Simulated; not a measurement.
# Timings for YAgTe2: PBEsol and r²SCAN

The system is a crystal of composition YAgTe2. A relaxation of cell and atoms at the r²SCAN+rVV10 level (8 atoms, 6×6×6 k mesh) finished in 3.4 min, on 2 threads of an AMD EPYC 7R13 (Zen 3).

Starting cell: 8 atoms, space group I-42d, edges of 8.153 Å, angles of 133°, 133° and 68.6°, 35.57 Å³ per atom. Relaxation of cell and atoms, computed with an electronic-structure code. Settings: plane waves to 500 eV with PAW; a 6×6×6 k mesh; no spin polarisation. r²SCAN+rVV10 took 3.4 min on 2 threads of an AMD EPYC 7R13 (Zen 3). Result: relaxed volume 36.52 Å³/atom, gap 1.85 eV.

Starting cell: 16 atoms, space group P1, edges of 8.182, 8.248 and 16.799 Å, angles of 134°, 134.2° and 67.5°, 35.86 Å³ per atom. Relaxation of cell and atoms, run with an electronic-structure code. Settings: plane waves to 420 eV with PAW; a 4×4×4 k mesh; no spin polarisation. PBEsol took 66 s on one NVIDIA H100 GPU and 2 threads of an AMD EPYC 7R13 (Zen 3). Result: relaxed volume 35.58 Å³/atom, gap 1.55 eV.

The r²SCAN+rVV10 run was launched with `dft run input.yaml --threads 2 --pin off --max-ram 29491MiB --backend cpu --events-out ev --progress --plain --runs-dir out`.

Each time is the wall time of a single run on a shared host, where other jobs can slow it. Other jobs may have used the GPU too. The program was a development build of December 2026, and later builds may differ in speed. Gaps are read on the k mesh, which can miss the band edges. Results belong to these settings; their convergence is not shown here.
